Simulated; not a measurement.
# C4H8N2Si2: results and run times by method

C4H8N2Si2 (SMILES [SiH3]c1cnc([SiH3])nc1) has 16 atoms, and is taken here as neutral and with spin multiplicity 1. A run at the CCSD(T)/def2-SVP level (160 basis functions) finished in 3.5 min, on 2 threads of an AMD EPYC (Zen 3). Every run below took under five minutes.

Neighbour distances include: Si–C 1.89 to 1.91 Å, C–N 1.34 to 1.35 Å, C–C 1.41 Å, Si–H 1.50 Å. Single points, computed with an electronic-structure code. Each one ran with 2 threads of an AMD EPYC (Zen 3).
- MP2 (def2-TZVPP, 382 functions; 16 frozen orbitals): 72 s; energy −844.25293 hartree, correlation energy −1.26264 hartree
- CCSD(T) (def2-SVP, 160 functions; 16 frozen orbitals): 3.5 min; energy −843.63261 hartree, correlation energy −1.14119 hartree

No ratio is drawn from the two times, since the runs differ in settings.

Another geometry was used too. Neighbour distances include: Si–C 1.88 to 1.89 Å, C–N 1.32 to 1.33 Å, C–C 1.39 Å, Si–H 1.46 Å. Single point, run with an electronic-structure code. Settings: def2-SVP (160 functions); no search from other starts. r²SCAN-D4 took 11 s on 2 threads of an AMD EPYC (Zen 3). Result: energy −845.11710 hartree, HOMO–LUMO gap 3.74 eV.

The CCSD(T)/def2-SVP run was launched with `dft run input.yaml --threads 2 --pin off --max-ram 5220MiB --events-out events.jsonl --progress --plain --runs-dir runs`.

Each time is the wall time of a single run on a shared host, where other jobs can slow it. The program was a development build of December 2026, and later builds may differ in speed. Unless noted, its times include a search for a lower state from other starts. Results belong to these settings; their convergence is not shown here.
